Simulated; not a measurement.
# What PBE and CCSD(T) cost for C4Sn

C4Sn has 5 atoms, and is taken here as neutral and with spin multiplicity 1. A run at the CCSD(T)/def2-TZVPP level (174 basis functions) needed 43 s, on 4 threads of an Arm Neoverse V1, building on an earlier run. Every run below took under a minute.

Neighbour distances: Sn–C 2.29 to 2.46 Å, C–C 1.28 to 1.39 Å. Single points, computed with an electronic-structure code. Settings: no search from other starts; core potential; started from an earlier run. Each one ran with 4 threads of an Arm Neoverse V1.

| Method | Basis | Energy (hartree) | Correlation energy (hartree) | HOMO–LUMO gap (eV) | Dipole (D) | Wall time | Notes |
| --- | --- | --- | --- | --- | --- | --- | --- |
| LDA | def2-TZVP (174 functions) | −364.82583 | – | 1.88 | – | 0.86 s |  |
| PBE-D4 | def2-TZVP (174 functions) | −366.37679 | – | 1.95 | 3.91 | 1.6 s | also forces |
| r²SCAN-D4 | def2-TZVP (174 functions) | −366.54999 | – | 2.26 | – | 3.0 s |  |
| B3LYP-D4 | def2-TZVP (174 functions) | −366.64149 | – | 3.20 | – | 2.0 s |  |
| PBE0-D4 | def2-TZVP (174 functions) | −366.37792 | – | 3.72 | – | 2.2 s |  |
| CCSD(T) | def2-TZVPP (174 functions) | −365.58005 | −0.92110 | – | – | 43 s | 8 frozen orbitals |

No ratio to PBE-D4/def2-TZVP is drawn for the higher levels, since the runs differ in settings.

The CCSD(T)/def2-TZVPP run was launched with `dft run in.yaml --threads 4 --pin off --events-out ev --progress --plain --max-ram 4787MiB`.

Each time is the wall time of a single run on a host shared with other jobs, which makes it rough. The program was a development build of December 2026, and later builds may differ in speed. The results hold for the settings shown, and need not be converged.
